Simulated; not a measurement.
# TiO4 at 3 levels of theory: results, times and hardware

TiO4 has 5 atoms, and is taken here with a charge of −1 and with spin multiplicity 2. A run at the PBE0-D4/def2-TZVPD level (208 basis functions) needed 16 s, on 4 threads of an Arm Neoverse V1.

Neighbour distances: Ti–O 1.80 to 1.81 Å, O–O 1.43 Å. Single points, computed with an electronic-structure code. Settings: def2-TZVPD (208 functions); unrestricted; no search from other starts. Each run used 4 threads of an Arm Neoverse V1.
- PBE-D4 (started from an earlier run): 9.5 s; energy −1149.98872 hartree
- r²SCAN-D4 (started from an earlier run): 12 s; energy −1150.31616 hartree
- PBE0-D4: 16 s; energy −1149.95996 hartree

No ratio to PBE-D4 is drawn for r²SCAN-D4 or PBE0-D4, because of different settings or a start from an earlier run. The highest filled level lies above zero in at least one run, where the extra charge is then held only by the finite basis.

The PBE0-D4 run was launched with `dft run in.yaml --threads 4 --pin off --events-out ev --progress --plain --max-ram 4787MiB`.

Times are wall-clock times, each measured once on a host shared with other jobs, which makes it rough. The times of the program are those of a development build of December 2026. Results belong to these settings; their convergence is not shown here.
